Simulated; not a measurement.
# How long does HSE06 take for NaSi16C16?

The system is a supercell of composition NaSi16C16 with a charge of +1 per cell. A run at the HSE06 level (33 atoms, 1×1×1 shifted k mesh) finished in 12 s, on 8 threads of an Arm Neoverse V2. Every run below took under a minute.

Cell: 33 atoms, edges of 6.188, 6.188 and 10.129 Å, angles of 90°, 90° and 120°, 10.18 Å³ per atom. Single points with forces, run with an electronic-structure code. Settings: no spin polarisation. Each one ran with 8 threads of an Arm Neoverse V2.
- LDA (plane waves to 420 eV with PAW (an earlier set); 1×1×1 shifted mesh): 1.5 s; gap 4.05 eV, largest force 0.088 eV/Å
- PBE (plane waves to 420 eV with PAW (an earlier set); 2×2×2 shifted mesh): 2.9 s; gap 2.74 eV, largest force 0.278 eV/Å
- r²SCAN (plane waves to 500 eV with PAW (an earlier set); 1×1×1 shifted mesh): 2.4 s; gap 4.60 eV, largest force 0.120 eV/Å
- HSE06 (plane waves to 420 eV with PAW (an earlier set); 1×1×1 shifted mesh): 12 s; largest force 0.103 eV/Å

With matching settings and hardware, HSE06 took about 7.9 times as long as LDA. No ratio to LDA is drawn for r²SCAN, since the runs differ in settings. At one k point in this cell, the results of HSE06 may be off.

The HSE06 run was launched with `dft run input.yaml --threads 8 --pin off --max-ram 19783MiB --backend cpu --events-out ev --progress --plain --runs-dir out`.

Times are wall-clock times, each measured once on a shared host, where other jobs can slow it. The times of the program are those of a development build of December 2026. Gaps lie between the cell's highest filled and lowest empty level on the k mesh. The 1×1×1 mesh is coarse, and a denser one would cost more. Results belong to these settings; their convergence is not shown here.
